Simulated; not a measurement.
# What PBE and CCSD(T) cost for CH5BFSi

CH5BFSi has 9 atoms, and is taken here with a charge of +1 and with spin multiplicity 1. A run at the CCSD(T)/def2-TZVPP level (205 basis functions) needed 3.0 min, on 2 threads of an AMD EPYC 7571.

Neighbour distances include: Si–C 1.85 Å, B–Si 2.20 Å, B–F 1.27 Å, B–C 1.53 Å. Single points, computed with an electronic-structure code. Settings: def2-TZVPP (205 functions). Each one ran with 2 threads of an AMD EPYC 7571.
- PBE-D4: 7.5 s; energy −454.76934 hartree
- r²SCAN-D4: 14 s; energy −455.00204 hartree
- B3LYP-D4: 9.0 s; energy −455.14694 hartree
- PBE0-D4: 10 s; energy −454.81085 hartree, HOMO–LUMO gap 7.66 eV
- ωB97M-V: 27 s; energy −455.02608 hartree
- CCSD(T) (8 frozen orbitals): 3.0 min; energy −454.35333 hartree, correlation energy −0.68113 hartree

At the same numerical settings on the same kind of machine, r²SCAN-D4 took about 1.9 times as long as PBE-D4, ωB97M-V about 3.6 times and CCSD(T) about 24 times.

The CCSD(T) run was launched with `dft run in.yaml --threads 2 --pin off --events-out ev --progress --plain --max-ram 4352MiB`.

Times are wall-clock times, each measured once on a shared host, where other jobs can slow it. The times of the program are those of a development build of December 2026. Unless noted, its times include a search for a lower state from other starts. The results hold for the settings shown, and need not be converged.
